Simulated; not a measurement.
# Si4PH12O2 at 4 levels of theory: results, times and hardware

The system is Si4PH12O2 in a periodic box with a charge of +1 per cell. A run at the HSE06 level (19 atoms, 1×1×1 k mesh) needed 25 s, on 8 threads of an Arm Neoverse V1. Every run below took under a minute.

Cell: 19 atoms, edges of 15.000 Å, angles of 90°. Single points with forces, computed with an electronic-structure code. Settings: a 1×1×1 k mesh; no spin polarisation. Each run used 8 threads of an Arm Neoverse V1.
- LDA (plane waves to 420 eV with PAW): 2.8 s; gap 4.58 eV, largest force 3.553 eV/Å
- PBE (plane waves to 420 eV with PAW): 3.6 s; gap 4.72 eV, largest force 3.452 eV/Å
- r²SCAN (plane waves to 500 eV with PAW): 37 s; gap 5.20 eV, largest force 3.626 eV/Å
- HSE06 (plane waves to 420 eV with PAW): 25 s; gap 6.08 eV, largest force 3.796 eV/Å

At the same numerical settings on the same kind of machine, HSE06 took about 7.0 times as long as PBE. No ratio to PBE is drawn for r²SCAN, since the runs differ in settings. From PBE to HSE06 the gap goes from 4.72 to 6.08 eV. The forces show that the atoms are well away from equilibrium.

The HSE06 run was launched with `dft run input.yaml --threads 8 --pin off --max-ram 32768MiB --backend cpu --events-out ev --progress --plain --runs-dir out`.

Times are wall-clock times, each measured once on a host shared with other jobs, which makes it rough. The times of the program are those of a development build of December 2026. Gaps lie between the cell's highest filled and lowest empty level on the k mesh. Results belong to these settings; their convergence is not shown here.
